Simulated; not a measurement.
# The cost of calculations on K3Bi

K3Bi has 4 atoms, and is taken here as neutral and with spin multiplicity 1. A run at the B2GP-PLYP/def2-SVPD level (113 basis functions) finished in 5.0 s, on 4 threads of an Arm Neoverse V2.

Neighbour distances: K–Bi 3.34 to 3.35 Å. Single points, computed with an electronic-structure code. Settings: core potential. Hardware for each run: 4 threads of an Arm Neoverse V2.
- PBE-D4 (def2-TZVP, 149 functions; no search from other starts; started from an earlier run): 2.4 s; energy −2013.83624 hartree, HOMO–LUMO gap 0.12 eV
- r²SCAN-D4 (def2-TZVP, 149 functions; no search from other starts; started from an earlier run): 4.1 s; energy −2014.44520 hartree, HOMO–LUMO gap 0.37 eV
- PBE0-D4 (def2-TZVP, 149 functions; no search from other starts; started from an earlier run): 3.1 s; energy −2013.94919 hartree, HOMO–LUMO gap 1.05 eV
- B2GP-PLYP (def2-SVPD, 113 functions; 19 frozen orbitals; also forces): 5.0 s; energy −2013.06677 hartree

No ratio to PBE-D4/def2-TZVP is drawn for r²SCAN-D4/def2-TZVP, PBE0-D4/def2-TZVP or B2GP-PLYP/def2-SVPD, because of different settings or a start from an earlier run.

The B2GP-PLYP/def2-SVPD run was launched with `dft run in.yaml --threads 4 --pin off --events-out ev --progress --plain --max-ram 3916MiB`.

Times are wall-clock times, each measured once on a host shared with other jobs, which makes it rough. The program was a development build of December 2026, and later builds may differ in speed. Unless noted, its times include a search for a lower state from other starts. The results hold for the settings shown, and need not be converged.
